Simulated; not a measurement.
The cost of calculations on K2AuCuCl6

The system is a crystal of composition K2AuCuCl6. A run at the r²SCAN level (10 atoms, 6×6×6 k mesh) needed 1.8 min, on 2 threads of an Intel Xeon at 2.5 GHz (Skylake/Cascade Lake). Every run below took under five minutes.

Cell: 10 atoms, space group Fm-3m, edges of 7.055 Å, angles of 60°, 24.83 Å³ per atom. Single points with forces, stress, Bader charges and fields on a grid, run with an electronic-structure code. Settings: plane waves to 500 eV with PAW; a 6×6×6 k mesh; no spin polarisation. Hardware for each run: 2 threads of an Intel Xeon at 2.5 GHz (Skylake/Cascade Lake).

Method  Gap (eV)  Pressure (GPa)  Largest force (eV/Å)  Wall time
PBE     none      0.0             0.019                 95 s
r²SCAN  none      −1.4            0.013                 1.8 min

No ratio is drawn from the two times, since the runs differ in settings.

The r²SCAN run was launched with:
    dft run input.yaml --threads 2 --pin off --max-ram 4096MiB --backend cpu --events-out ev --progress --plain --runs-dir out

Each time is the wall time of a single run on a host shared with other jobs, which makes it rough. The times of the program are those of a development build of December 2026. Results belong to these settings; their convergence is not shown here.
